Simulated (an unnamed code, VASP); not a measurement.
# How long does r²SCAN take for AgTlI2?

The system is a crystal of composition AgTlI2. A relaxation of cell and atoms at the r²SCAN+rVV10 level (8 atoms, 4×4×4 k mesh) took 86 s in the unnamed code, on 4 threads of an Arm Neoverse V2.

Starting cell: 8 atoms, space group I-42d, edges of 7.139 Å, angles of 109.8°, 109.8° and 108.8°, 35.00 Å³ per atom. Relaxation of cell and atoms, run with the unnamed code. Settings: plane waves to 500 eV with PAW; a 4×4×4 k mesh; no spin polarisation. r²SCAN+rVV10 took 86 s on 4 threads of an Arm Neoverse V2. Result: relaxed volume 35.71 Å³/atom, gap 2.10 eV.

The cell is the same as at the start above. Single point with forces and stress, run with VASP 6.6.1. Settings: plane waves to 500 eV with PAW (Ag, I, Tl_d); a 4×4×4 k mesh; no spin polarisation; PBEsol. Result: gap 1.72 eV, pressure 0.0 GPa.

The r²SCAN+rVV10 run was launched with `dft run input.yaml --threads 4 --pin off --max-ram 4608MiB --backend cpu --events-out ev --progress --plain --runs-dir out`.

Times are wall-clock times, each measured once on a host shared with other jobs, which makes it rough. The unnamed code was a development build of December 2026, and later builds may differ in speed. Gaps are read on the k mesh, which can miss the band edges. The results hold for the settings shown, and need not be converged.
